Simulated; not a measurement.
# ZnGa47N48 at 3 levels of theory: results, times and hardware

The system is a supercell of composition ZnGa47N48 with a charge of −1 per cell. A run at the HSE06 level (96 atoms, 1×1×1 shifted k mesh) took 35 s, on one NVIDIA H100 GPU and 4 threads of an AMD EPYC 7R13 (Zen 3), building on an earlier run. Every run below took under five minutes.

Cell: 96 atoms, edges of 11.150, 11.150 and 10.487 Å, angles of 90°, 90° and 120°, 11.76 Å³ per atom. Single points with forces, run with an electronic-structure code. Settings: no spin polarisation. Each one ran with one NVIDIA H100 GPU and 4 threads of an AMD EPYC 7R13 (Zen 3).
- PBE (plane waves to 420 eV with PAW (an earlier set); 2×2×2 shifted mesh; started from an earlier run; also populations and analysis of states): 14 s; gap 2.48 eV, largest force 0.026 eV/Å
- r²SCAN (plane waves to 500 eV with PAW (an earlier set); 1×1×1 shifted mesh): 3.6 s; gap 3.43 eV, largest force 0.114 eV/Å
- HSE06 (plane waves to 420 eV with PAW (an earlier set); 1×1×1 shifted mesh; started from an earlier run; also populations and analysis of states): 35 s; gap 4.31 eV, largest force 0.212 eV/Å

No ratio to PBE is drawn for r²SCAN or HSE06, since the runs differ in settings.

Another structure of this composition, at the start: 96 atoms, edges of 9.548, 11.025 and 10.371 Å, angles of 90°, 11.37 Å³ per atom. Relaxation of the atoms, computed with an electronic-structure code. Further output: populations and analysis of states. Settings: plane waves to 420 eV with PAW; a 1×1×1 shifted k mesh; no spin polarisation; symmetry off. HSE06 took 72 s on one NVIDIA GB300 GPU and 8 threads of an Arm Neoverse V2. Result: gap 4.21 eV.

The HSE06 (relaxation) run was launched with `dft run in.yaml --threads 8 --pin off --max-ram 118750MiB --runs-dir r --events-out ev --progress --plain --backend cuda --devices 0,`.

Times are wall-clock times, each measured once on a shared host, where other jobs can slow it. Other jobs may have used the GPU too. The program was a development build of December 2026, and later builds may differ in speed. Gaps lie between the cell's highest filled and lowest empty level on the k mesh. The results hold for the settings shown, and need not be converged.
